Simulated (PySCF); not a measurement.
# The cost of calculations on C10H10Dy

C10H10Dy has 21 atoms, and is taken here as neutral and with spin multiplicity 1. A run at the B3LYP level (221 basis functions) took 22 s in PySCF, on 4 threads of an Arm Neoverse V1, building on an earlier run.

Neighbour distances: Dy–C 2.79 Å, C–C 1.42 Å, C–H 1.09 Å. Single points with forces, computed with PySCF 2.14.0. Settings: Dy lcecp-0-SVP with ECP56, C def2-SVP, H def2-SVP (221 functions); density fitting; 10 f electrons in the core, outside the multiplicity; started from an earlier run. Each run used 4 threads of an Arm Neoverse V1.

| Method | Energy (hartree) | HOMO–LUMO gap (eV) | Wall time |
| --- | --- | --- | --- |
| BP86 | −417.82868 | 3.60 | 19 s |
| B3LYP | −417.79365 | 4.61 | 22 s |

No ratio is drawn from the two times, because of a start from an earlier run.

The B3LYP run was launched with `OMP_NUM_THREADS=4 python run.py`.

Each time is the wall time of a single run on a host shared with other jobs, which makes it rough. Results belong to these settings; their convergence is not shown here.
